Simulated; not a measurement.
# The cost of calculations on BSbH2

BSbH2 has 4 atoms, and is taken here as neutral and with spin multiplicity 1. A run at the CCSD(T)/def2-TZVPP level (109 basis functions) took 18 s, on 1 thread of an Arm Neoverse V1. Every run below took under a minute.

Neighbour distances: B–Sb 2.09 Å, B–H 1.17 Å. Single points, run with an electronic-structure code. Each run used 1 thread of an Arm Neoverse V1.
- r²SCAN-D4 (def2-SVP, 50 functions; no search from other starts; core potential): 2.0 s; energy −266.27525 hartree, HOMO–LUMO gap 0.59 eV
- HF (STO-3G, 34 functions): 0.32 s; energy −6276.82550 hartree

No ratio is drawn from the two times, since the runs differ in settings.

Another geometry was used too. Neighbour distances: B–Sb 2.07 Å, B–H 1.21 Å. Single point, run with an electronic-structure code. Settings: def2-TZVPP (109 functions); core potential. CCSD(T) (5 frozen orbitals) took 18 s on 1 thread of an Arm Neoverse V1. Result: energy −265.51313 hartree, correlation energy −0.45712 hartree.

The CCSD(T)/def2-TZVPP run was launched with `dft run input.yaml --threads 1 --pin off --max-ram 2610MiB --events-out events.jsonl --progress --plain --runs-dir runs`.

Each time is the wall time of a single run on a host shared with other jobs, which makes it rough. The times of the program are those of a development build of December 2026. Unless noted, its times include a search for a lower state from other starts. The results hold for the settings shown, and need not be converged.
